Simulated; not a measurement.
# How long does PBE0 take for Cd2H2Cl2?

Cd2H2Cl2 has 6 atoms, and is taken here with a charge of −1 and with spin multiplicity 2. A run at the PBE0-D4/def2-TZVPD level (190 basis functions) finished in 8.5 s, on 4 threads of an Arm Neoverse V2, building on an earlier run.

Neighbour distances: Cd–Cl 2.55 Å, Cd–H 1.68 Å. Single points, run with an electronic-structure code. Settings: def2-TZVPD (190 functions); unrestricted; no search from other starts; core potential; started from an earlier run. Each run used 4 threads of an Arm Neoverse V2.

| Method | Energy (hartree) | Wall time |
| --- | --- | --- |
| PBE-D4 | −1256.89432 | 3.8 s |
| r²SCAN-D4 | −1257.31721 | 27 s |
| PBE0-D4 | −1256.94378 | 8.5 s |

No ratio to PBE-D4 is drawn for r²SCAN-D4 or PBE0-D4, because of a start from an earlier run. The highest filled level lies above zero in at least one run, where the extra charge is then held only by the finite basis.

The PBE0-D4 run was launched with `dft run in.yaml --threads 4 --pin off --events-out ev --progress --plain --max-ram 3916MiB`.

Times are wall-clock times, each measured once on a host shared with other jobs, which makes it rough. The times of the program are those of a development build of December 2026. Results belong to these settings; their convergence is not shown here.
